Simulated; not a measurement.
# What PBE and r²SCAN cost for MnGe

The system is a crystal of composition MnGe. A run at the r²SCAN level (4 atoms, 6×6×4 k mesh) finished in 2.5 min, on 1 thread of an Intel Xeon at 2.5 GHz (Skylake/Cascade Lake).

Starting cell: 4 atoms, space group P6_3/mmc, edges of 4.314, 4.314 and 4.805 Å, angles of 90°, 90° and 120°, 19.36 Å³ per atom. Relaxation of cell and atoms, run with an electronic-structure code. Further output: populations and fields on a grid. Settings: plane waves to 420 eV with PAW; a 12×12×10 k mesh; spin-polarised. PBE took 94 s on 1 thread of an Intel Xeon Platinum 8581C (Emerald Rapids). Result: relaxed volume 19.48 Å³/atom, no gap, net moment 5.92 μB.

Another cell: 4 atoms, space group P6_3mc, edges of 4.213, 4.213 and 6.963 Å, angles of 90°, 90° and 120°, 26.75 Å³ per atom. Single point with forces, stress and populations, run with an electronic-structure code. Settings: plane waves to 500 eV with PAW; a 6×6×4 k mesh; spin-polarised. r²SCAN took 2.5 min on 1 thread of an Intel Xeon at 2.5 GHz (Skylake/Cascade Lake). Result: no gap, pressure −5.9 GPa, largest force 0.043 eV/Å, net moment 6.00 μB.

The r²SCAN run was launched with `dft run input.yaml --threads 1 --pin off --max-ram 2560MiB --backend cpu --events-out ev --progress --plain --runs-dir out`.

Times are wall-clock times, each measured once on a shared host, where other jobs can slow it. The program was a development build of December 2026, and later builds may differ in speed. With spin, its times can include a search for a lower state. Some runs may not have reached the lowest state. The results hold for the settings shown, and need not be converged.
